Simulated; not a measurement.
Si9: results and run times by method

Si9 has 9 atoms, and is taken here with a charge of −1 and with spin multiplicity 2. A run at the MP2/def2-SVPD level (216 basis functions) finished in 21 s, on 4 threads of an Arm Neoverse V1, building on an earlier run. Every run below took under five minutes.

Neighbour distances: Si–Si 2.27 to 2.63 Å. Single points, run with an electronic-structure code. Settings: unrestricted; no search from other starts. Each run used 4 threads of an Arm Neoverse V1.

Method     Basis                       Energy (hartree)  Correlation energy (hartree)  Wall time  Notes
PBE-D4     def2-TZVPD (387 functions)  −2604.30184       –                             27 s       started from an earlier run
r²SCAN-D4  def2-TZVPD (387 functions)  −2605.33059       –                             65 s       started from an earlier run
HF         6-31G (117 functions)       −2599.85848       –                             7.5 s
B3LYP-D4   6-31G (117 functions)       −2605.27328       –                             7.5 s
LC-ωPBE    def2-TZVPD (387 functions)  −2604.57934       –                             93 s       started from an earlier run
PBE0-D4    def2-TZVPD (387 functions)  −2604.49841       –                             70 s       started from an earlier run; also forces
MP2        def2-SVPD (216 functions)   −2600.34962       −0.90026                      21 s       45 frozen orbitals; started from an earlier run

At the same numerical settings on the same kind of machine, B3LYP-D4/6-31G took about as long as HF/6-31G. No ratio to HF/6-31G is drawn for LC-ωPBE/def2-TZVPD, PBE0-D4/def2-TZVPD or MP2/def2-SVPD, since the runs differ in settings. ⟨S²⟩ of the unrestricted determinant reaches 1.15, against 0.75 for a pure spin state.

The MP2/def2-SVPD run was launched with:
    dft run in.yaml --threads 4 --pin off --events-out ev --progress --plain --max-ram 6963MiB

Times are wall-clock times, each measured once on a host shared with other jobs, which makes it rough. The program was a development build of December 2026, and later builds may differ in speed. The results hold for the settings shown, and need not be converged.
